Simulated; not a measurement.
# Hf2H4O6: results and run times by method

Hf2H4O6 has 12 atoms, and is taken here as neutral and with spin multiplicity 1. A run at the CCSD(T)/def2-SVP level (168 basis functions) took 2.3 min, on 4 threads of an Arm Neoverse V2, building on an earlier run. Every run below took under five minutes.

Neighbour distances include: Hf–Hf 3.02 Å, Hf–O 1.93 to 2.23 Å, O–O 1.49 to 1.51 Å, Hf–H 1.86 to 1.87 Å. Single points, run with an electronic-structure code. Settings: no search from other starts; core potential; started from an earlier run. Each one ran with 4 threads of an Arm Neoverse V2.

| Method | Basis | Energy (hartree) | Correlation energy (hartree) | HOMO–LUMO gap (eV) | Dipole (D) | Wall time | Notes |
| --- | --- | --- | --- | --- | --- | --- | --- |
| BLYP-D4 | def2-TZVP (290 functions) | −550.10454 | – | 3.76 | – | 4.4 s |  |
| PBE-D4 | def2-TZVP (290 functions) | −549.76661 | – | 3.77 | 2.27 | 4.5 s | also forces |
| r²SCAN-D4 | def2-TZVP (290 functions) | −550.01352 | – | 4.43 | – | 8.5 s |  |
| B3LYP-D4 | def2-TZVP (290 functions) | −550.21532 | – | 5.78 | – | 6.5 s |  |
| PBE0-D4 | def2-TZVP (290 functions) | −549.66394 | – | 6.30 | – | 6.5 s |  |
| CCSD(T) | def2-SVP (168 functions) | −547.87437 | −1.66259 | – | – | 2.3 min | 6 frozen orbitals |

No ratio to PBE-D4/def2-TZVP is drawn for the higher levels, since the runs differ in settings.

The CCSD(T)/def2-SVP run was launched with `dft run in.yaml --threads 4 --pin off --events-out ev --progress --plain --max-ram 4787MiB`.

Each time is the wall time of a single run on a shared host, where other jobs can slow it. The program was a development build of December 2026, and later builds may differ in speed. The results hold for the settings shown, and need not be converged.
